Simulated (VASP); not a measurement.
# How long does r²SCAN take for Pd3Sb?

The system is a crystal of composition Pd3Sb. A relaxation of cell and atoms at the r²SCAN level (4 atoms, 6×6×6 k mesh) finished in 3.4 min in VASP, with 1 MPI rank on an Intel Xeon.

Starting cell: 4 atoms, space group Pm-3m, edges of 4.027 Å, angles of 90°, 16.32 Å³ per atom. Relaxations of cell and atoms, run with VASP 6.6.1. Settings: a 6×6×6 k mesh; no spin polarisation. Hardware for each run: 1 MPI rank on an Intel Xeon.
- LDA (plane waves to 500 eV with PAW (Pd, Sb)): 33 s; relaxed volume 15.54 Å³/atom, no gap
- PBEsol (plane waves to 500 eV with PAW (Pd, Sb)): 45 s; relaxed volume 15.89 Å³/atom, no gap
- r²SCAN (plane waves to 550 eV with PAW (Pd, Sb)): 3.4 min; relaxed volume 16.29 Å³/atom, no gap

No ratio to LDA is drawn for r²SCAN, since the runs differ in settings. The time of r²SCAN includes a first relaxation with PBE, which took 50 s.

Each step of the r²SCAN run was launched with `mpirun -np 1 vasp_std > vasp.out`.

Each time is the wall time of a single run on a host shared with other jobs, which makes it rough. The results hold for the settings shown, and need not be converged.
